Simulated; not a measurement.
# Timings for CsYb3Ta2W: PBE and r²SCAN

The system is a crystal of composition CsYb3Ta2W. A run at the r²SCAN level (7 atoms, 6×6×4 k mesh) needed 4.0 min, on 1 thread of an Intel Xeon Gold 6455B (Sapphire Rapids). Every run below took under five minutes.

Starting cell: 7 atoms, space group P-6m2, edges of 5.223, 5.223 and 8.343 Å, angles of 90°, 90° and 120°, 28.16 Å³ per atom. Relaxation of cell and atoms, computed with an electronic-structure code. Settings: plane waves to 420 eV with PAW; a 4×4×2 k mesh; no spin polarisation. PBE took 4.8 min on 1 thread of an Intel Xeon Platinum 8259CL (Cascade Lake). Result: relaxed volume 25.59 Å³/atom, no gap.

Another cell: 7 atoms, space group P-6m2, edges of 5.129, 5.129 and 8.738 Å, angles of 90°, 90° and 120°, 28.44 Å³ per atom. Single point with forces, stress and populations, computed with an electronic-structure code. Settings: plane waves to 500 eV with PAW; a 6×6×4 k mesh; spin-polarised. r²SCAN took 4.0 min on 1 thread of an Intel Xeon Gold 6455B (Sapphire Rapids). Result: no gap, pressure −0.5 GPa, largest force 0.015 eV/Å, net moment 3.81 μB.

The r²SCAN run was launched with `dft run input.yaml --threads 1 --pin off --max-ram 2560MiB --backend cpu --events-out ev --progress --plain --runs-dir out`.

Times are wall-clock times, each measured once on a host shared with other jobs, which makes it rough. The program was a development build of December 2026, and later builds may differ in speed. With spin, its times can include a search for a lower state. Some runs may not have reached the lowest state. Results belong to these settings; their convergence is not shown here.
